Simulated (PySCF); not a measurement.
# C7H18Cl2Si2: results and run times by method

C7H18Cl2Si2 (SMILES CCC([SiH3])(Cl)CC([SiH3])(Cl)CC) has 29 atoms, and is taken here as neutral and with spin multiplicity 1. A run at the B3LYP/def2-SVP level (260 basis functions) took 33 s in PySCF, on 1 thread of an AMD EPYC 7B13 (Zen 3). Every run below took under a minute.

Neighbour distances include: C–Cl 1.81 to 1.82 Å, Si–C 1.93 Å, C–C 1.52 to 1.53 Å, Si–H 1.46 to 1.47 Å. NMR calculation, run with PySCF 2.14.0 (with in-house routines). Settings: 6-31G* (206 functions); density fitting. WP04 took 56 s on 1 thread of an AMD EPYC 7B13 (Zen 3). Result: mean C shielding 145.2 ppm, mean H shielding 30.24 ppm, HOMO–LUMO gap 7.16 eV.

The geometry is the same as above. Single point, computed with PySCF 2.14.0 (with in-house routines). Settings: def2-SVP (260 functions); density fitting. B3LYP took 33 s on 1 thread of an AMD EPYC 7B13 (Zen 3). Result: energy −1776.34299 hartree, HOMO–LUMO gap 7.67 eV, dipole 1.75 D.

Each time is the wall time of a single run on a host shared with other jobs, which makes it rough. Results belong to these settings; their convergence is not shown here.
